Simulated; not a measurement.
# Zn12H30Se12: results and run times by method

Zn12H30Se12 has 54 atoms, and is taken here as neutral and with spin multiplicity 1. A run at the RPA@PBE/def2-SVP level (906 basis functions) finished in 18 s, on one NVIDIA H100 GPU and 11 threads of an AMD EPYC 7R13 (Zen 3), building on an earlier run. Every run below took under a minute.

Neighbour distances: Zn–Se 2.46 to 2.67 Å, Zn–Zn 2.63 Å, Se–H 1.48 to 1.50 Å, Zn–H 1.56 to 1.76 Å. No bond of normal length joins its 7 pieces, which come within 0.78 Å. Single points, computed with an electronic-structure code. Settings: no search from other starts. Hardware for each run: one NVIDIA H100 GPU and 11 threads of an AMD EPYC 7R13 (Zen 3).

| Method | Basis | Energy (hartree) | Correlation energy (hartree) | HOMO–LUMO gap (eV) | Dipole (D) | Wall time | Notes |
| --- | --- | --- | --- | --- | --- | --- | --- |
| PBE-D4 | def2-SVP (906 functions) | −50175.77513 | – | 3.72 | 3.40 | 7.5 s | density fitting; started from an earlier run; also forces |
| r²SCAN-D4 | def2-SVP (906 functions) | −50183.22658 | – | 4.23 | – | 7.5 s | density fitting; started from an earlier run |
| HF | 6-31G (708 functions) | −50141.37712 | – | 11.05 | – | 7.5 s | density fitting |
| B3LYP-D4 | 6-31G (708 functions) | −50182.68422 | – | 5.16 | – | 7.5 s | density fitting |
| PBE0-D4 | def2-SVP (906 functions) | −50177.08309 | – | 5.59 | 3.61 | 21 s | density fitting; started from an earlier run; also forces |
| MP2 | def2-SVP (906 functions) | −50149.97840 | −6.85632 | – | – | 21 s | 216 frozen orbitals; started from an earlier run |
| RPA@PBE | def2-SVP (906 functions) | −50152.10410 | −9.46776 | – | – | 18 s | 216 frozen orbitals; started from an earlier run |

No ratio to PBE-D4/def2-SVP is drawn for the higher levels, because of different settings or a start from an earlier run.

The RPA@PBE/def2-SVP run was launched with `dft run in.yaml --threads 11 --pin off --events-out ev --progress --plain --max-ram 110592MiB --backend cuda --devices 0, --max-vram 75GiB`.

Each time is the wall time of a single run on a shared host, where other jobs can slow it. The program was a development build of December 2026, and later builds may differ in speed. The results hold for the settings shown, and need not be converged.
